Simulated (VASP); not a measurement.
# How long does r²SCAN take for AgGaP2Se6?

The system is a crystal of composition AgGaP2Se6. A run at the r²SCAN level (20 atoms, 5×5×2 k mesh) needed 53 min in VASP, with 1 MPI rank on an AMD EPYC 7R13 (Zen 3).

Cell: 20 atoms, space group P-31c, edges of 6.392, 6.392 and 13.845 Å, angles of 90°, 90° and 120°, 24.50 Å³ per atom. Single points with forces, stress and field gradients, computed with VASP 6.6.1. Settings: plane waves to 520 eV with PAW (Ag, Ga_d, P, Se); a 5×5×2 k mesh; no spin polarisation.

| Method | Gap (eV) | Pressure (GPa) | Largest force (eV/Å) | Wall time | Hardware |
| --- | --- | --- | --- | --- | --- |
| PBE | 0.61 | 2.3 | 0.317 | 14 min | 1 MPI rank, AMD EPYC 9R45 (Zen 5) |
| r²SCAN | 0.90 | 0.3 | 0.158 | 53 min | 1 MPI rank, AMD EPYC 7R13 (Zen 3) |

No ratio is drawn from the two times, since the runs differ in hardware and settings. The gap is 0.29 eV wider with r²SCAN than with PBE. The time of r²SCAN includes a first step with PBE, which took 9.1 min.

Each step of the r²SCAN run was launched with `mpirun -np 1 vasp_std > vasp.out`.

Times are wall-clock times, each measured once on a shared host, where other jobs can slow it. Gaps are read on the k mesh, which can miss the band edges. The results hold for the settings shown, and need not be converged.
